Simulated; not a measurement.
# The cost of calculations on C2H5BF

C2H5BF (SMILES FC1[BH2-]C1) has 9 atoms, and is taken here with a charge of −1 and with spin multiplicity 1. A run at the r²SCAN-D4/def2-SVPD level (123 basis functions) needed 1.4 s, on 2 threads of an Arm Neoverse V2.

Neighbour distances include: C–F 1.43 Å, C–C 1.51 Å, B–C 1.58 to 1.60 Å, C–H 1.09 to 1.10 Å. Single points, run with an electronic-structure code. Each run used 2 threads of an Arm Neoverse V2.

| Method | Basis | Energy (hartree) | Wall time | Notes |
| --- | --- | --- | --- | --- |
| r²SCAN-D4 | def2-SVPD (123 functions) | −203.65161 | 1.4 s | no search from other starts |
| HF | STO-3G (25 functions) | −199.98368 | 0.08 s |  |

No cost ratio is given, since the runs differ in settings.

The r²SCAN-D4/def2-SVPD run was launched with `dft run input.yaml --threads 2 --pin off --max-ram 4350MiB --events-out events.jsonl --progress --plain --runs-dir runs`.

Each time is the wall time of a single run on a shared host, where other jobs can slow it. The times of the program are those of a development build of December 2026. Unless noted, its times include a search for a lower state from other starts. The results hold for the settings shown, and need not be converged.
